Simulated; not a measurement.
# Timings for C2H4Al2: HF and r²SCAN

C2H4Al2 (SMILES C#[C][Al+][AlH3-]) has 8 atoms, and is taken here as neutral and with spin multiplicity 1. A run at the r²SCAN-D4/def2-SVP level (84 basis functions) needed 2.1 s, on 2 threads of an Intel Xeon at 2.5 GHz (Skylake/Cascade Lake).

Neighbour distances include: Al–Al 2.55 Å, Al–C 1.96 Å, C–C 1.22 Å, Al–H 1.59 Å. Single points, run with an electronic-structure code. Each run used 2 threads of an Intel Xeon at 2.5 GHz (Skylake/Cascade Lake).

| Method | Basis | Energy (hartree) | HOMO–LUMO gap (eV) | Wall time | Notes |
| --- | --- | --- | --- | --- | --- |
| r²SCAN-D4 | def2-SVP (84 functions) | −563.04084 | 3.51 | 2.1 s | no search from other starts |
| HF | STO-3G (32 functions) | −555.03259 | – | 0.28 s |  |

No ratio is drawn from the two times, since the runs differ in settings.

The r²SCAN-D4/def2-SVP run was launched with `dft run input.yaml --threads 2 --pin off --max-ram 4350MiB --events-out events.jsonl --progress --plain --runs-dir runs`.

Times are wall-clock times, each measured once on a host shared with other jobs, which makes it rough. The times of the program are those of a development build of December 2026. Unless noted, its times include a search for a lower state from other starts. Results belong to these settings; their convergence is not shown here.
